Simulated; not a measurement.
What PBE and r²SCAN cost for BeH2

The system is a crystal of composition BeH2. A run at the r²SCAN level (18 atoms, 6×4×4 k mesh) needed 2.0 min, on 1 thread of an Intel Xeon Platinum 8488C (Sapphire Rapids).

Cell: 18 atoms, space group Pmma, edges of 4.514, 6.338 and 7.010 Å, angles of 90°, 11.14 Å³ per atom. Single points, computed with an electronic-structure code. Settings: a 6×4×4 k mesh; no spin polarisation. Hardware for each run: 1 thread of an Intel Xeon Platinum 8488C (Sapphire Rapids).

Method  Basis        Gap (eV)  Pressure (GPa)  Largest force (eV/Å)  Wall time  Notes
LDA     PAW, 420 eV  5.49      −1.4            0.082                 61 s       also forces, stress, bands on a path, DOS, populations and fields on a grid
PBE     PAW, 420 eV  5.81      –               –                     20 s       started from an earlier run; also analysis of states
r²SCAN  PAW, 500 eV  6.28      −0.5            0.075                 2.0 min    also forces, stress, bands on a path, DOS, populations and fields on a grid

No ratio to PBE is drawn for r²SCAN, since the runs differ in settings.

The r²SCAN run was launched with:
    dft run input.yaml --threads 1 --pin off --max-ram 2560MiB --backend cpu --events-out ev --progress --plain --runs-dir out

Each time is the wall time of a single run on a host shared with other jobs, which makes it rough. The times of the program are those of a development build of December 2026. Gaps are read on the k mesh, which can miss the band edges. The results hold for the settings shown, and need not be converged.
